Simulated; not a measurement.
# How long does RPA@PBE take for C12H24Cl3FeO3?

C12H24Cl3FeO3 has 43 atoms, and is taken here as neutral and with spin multiplicity 6, which need not be its ground state. A run at the RPA@PBE/def2-SVP level (415 basis functions) needed 11 s, on one NVIDIA H100 GPU and 2 threads of an AMD EPYC 7R13 (Zen 3), building on an earlier run. Every run below took under a minute.

Neighbour distances include: Fe–Cl 2.27 Å, Fe–O 2.30 Å, C–O 1.45 to 1.46 Å, C–C 1.52 to 1.53 Å. Single points, computed with an electronic-structure code. Settings: unrestricted; no search from other starts; started from an earlier run. Each run used one NVIDIA H100 GPU and 2 threads of an AMD EPYC 7R13 (Zen 3).

| Method | Basis | Energy (hartree) | Correlation energy (hartree) | Dipole (D) | Wall time | Notes |
| --- | --- | --- | --- | --- | --- | --- |
| PBE-D4 | def2-TZVP (765 functions) | −3340.53546 | – | – | 12 s | density fitting |
| r²SCAN-D4 | def2-TZVP (765 functions) | −3341.70310 | – | 8.66 | 23 s | density fitting; also forces |
| BHLYP-D4 | def2-TZVP (765 functions) | −3341.77227 | – | – | 15 s | density fitting |
| LC-ωPBE | def2-TZVP (765 functions) | −3341.15983 | – | – | 17 s | density fitting |
| PBE0-D4 | def2-TZVP (765 functions) | −3340.72188 | – | 8.79 | 16 s | density fitting; also forces |
| B2PLYP | def2-TZVP (765 functions) | −3340.94476 | – | – | 22 s | 35 frozen orbitals; density fitting |
| MP2 | def2-SVP (415 functions) | −3335.90308 | −2.92845 | – | 8.5 s | 35 frozen orbitals |
| RPA@PBE | def2-SVP (415 functions) | −3337.52429 | −4.84735 | – | 11 s | 35 frozen orbitals |

No ratio to PBE-D4/def2-TZVP is drawn for the higher levels, because of different settings or a start from an earlier run.

The RPA@PBE/def2-SVP run was launched with `dft run in.yaml --threads 2 --pin off --events-out ev --progress --plain --max-ram 32768MiB --backend cuda --devices 0, --max-vram 18GiB`.

Each time is the wall time of a single run on a host shared with other jobs, which makes it rough. Other jobs may have used the GPU too. The program was a development build of December 2026, and later builds may differ in speed. Results belong to these settings; their convergence is not shown here.
